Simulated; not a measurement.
# How long does PBE0 take for Au2Sn?

Au2Sn has 3 atoms, and is taken here with a charge of +1 and with spin multiplicity 2. A run at the PBE0-D4/def2-TZVP level (130 basis functions) finished in 3.4 s, on 4 threads of an Arm Neoverse V2, building on an earlier run. Every run below took under ten seconds.

Neighbour distances: Au–Sn 2.58 Å. Single points, run with an electronic-structure code. Settings: def2-TZVP (130 functions); unrestricted; no search from other starts; core potential; started from an earlier run. Each run used 4 threads of an Arm Neoverse V2.

| Method | Energy (hartree) | Wall time |
| --- | --- | --- |
| PBE-D4 | −485.65534 | 2.2 s |
| r²SCAN-D4 | −485.75757 | 4.8 s |
| PBE0-D4 | −485.55932 | 3.4 s |

No ratio to PBE-D4 is drawn for r²SCAN-D4 or PBE0-D4, because of a start from an earlier run.

The PBE0-D4 run was launched with `dft run in.yaml --threads 4 --pin off --events-out ev --progress --plain --max-ram 3916MiB`.

Times are wall-clock times, each measured once on a shared host, where other jobs can slow it. The program was a development build of December 2026, and later builds may differ in speed. Results belong to these settings; their convergence is not shown here.
